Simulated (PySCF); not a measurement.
C3H12NO3Tm at 2 levels of theory: results, times and hardware

C3H12NO3Tm has 20 atoms, and is taken here with a charge of −1 and with spin multiplicity 1. A run at the M06-L level (189 basis functions) needed 23 s in PySCF, on 4 threads of an Arm Neoverse V2, building on an earlier run. Every run below took under a minute.

Neighbour distances include: Tm–O 2.24 Å, Tm–N 2.66 Å, C–O 1.34 Å, N–H 1.02 Å. Single points with forces, computed with PySCF 2.14.0. Settings: Tm lcecp-0-SVP with ECP59, O def2-SVP, C def2-SVP, H def2-SVP, N def2-SVP (189 functions); density fitting; 13 f electrons in the core, outside the multiplicity; started from an earlier run. Hardware for each run: 4 threads of an Arm Neoverse V2.

Method  Energy (hartree)  HOMO–LUMO gap (eV)  Wall time
BLYP    −434.11810        2.59                13 s
M06-L   −434.25350        3.54                23 s

No ratio is drawn from the two times, because of a start from an earlier run. The highest filled level lies above zero in at least one run, where the extra charge is then held only by the finite basis.

The M06-L run was launched with:
    OMP_NUM_THREADS=4 python run.py

Times are wall-clock times, each measured once on a host shared with other jobs, which makes it rough. Results belong to these settings; their convergence is not shown here.
